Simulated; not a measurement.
# C28H12MnN5 at 7 levels of theory: results, times and hardware

C28H12MnN5 has 46 atoms, and is taken here as neutral and with spin multiplicity 1. A run at the RPA@PBE/def2-SVP level (553 basis functions) needed 14 s, on one NVIDIA H100 GPU and 2 threads of an AMD EPYC 7R13 (Zen 3), building on an earlier run. Every run below took under a minute.

Neighbour distances: Mn–N 1.48 to 2.03 Å, C–N 1.38 Å, C–C 1.22 to 1.44 Å, C–H 1.07 to 1.09 Å. Single points, computed with an electronic-structure code. Each one ran with one NVIDIA H100 GPU and 2 threads of an AMD EPYC 7R13 (Zen 3).

| Method | Basis | Energy (hartree) | Correlation energy (hartree) | HOMO–LUMO gap (eV) | Dipole (D) | Wall time | Notes |
| --- | --- | --- | --- | --- | --- | --- | --- |
| PBE-D4 | def2-SVP (553 functions) | −2495.94070 | – | 1.06 | 1.16 | 6.0 s | no search from other starts; density fitting; started from an earlier run; also forces |
| r²SCAN-D4 | def2-SVP (553 functions) | −2496.93188 | – | 1.63 | 1.19 | 11 s | no search from other starts; density fitting; started from an earlier run; also forces |
| HF | 6-31G (348 functions) | −2488.19939 | – | 6.27 | – | 12 s | no search from other starts |
| B3LYP-D4 | 6-31G (348 functions) | −2498.45166 | – | 2.60 | – | 9.5 s | no search from other starts |
| PBE0-D3(BJ)-ATM | 6-31G* (520 functions) | −2496.92521 | – | – | 1.34 | 8.5 s | density fitting; also forces |
| MP2 | def2-SVP (553 functions) | −2492.76160 | −5.09535 | – | – | 43 s | 38 frozen orbitals; no search from other starts; started from an earlier run |
| RPA@PBE | def2-SVP (553 functions) | −2494.69860 | −7.34058 | – | – | 14 s | 38 frozen orbitals; no search from other starts; started from an earlier run |

No ratio to PBE-D4/def2-SVP is drawn for the higher levels, because of different settings or a start from an earlier run.

The RPA@PBE/def2-SVP run was launched with `dft run in.yaml --threads 2 --pin off --events-out ev --progress --plain --max-ram 22528MiB --backend cuda --devices 0, --max-vram 18GiB`.

Each time is the wall time of a single run on a host shared with other jobs, which makes it rough. Other jobs may have used the GPU too. The times of the program are those of a development build of December 2026. Unless noted, its times include a search for a lower state from other starts. Results belong to these settings; their convergence is not shown here.
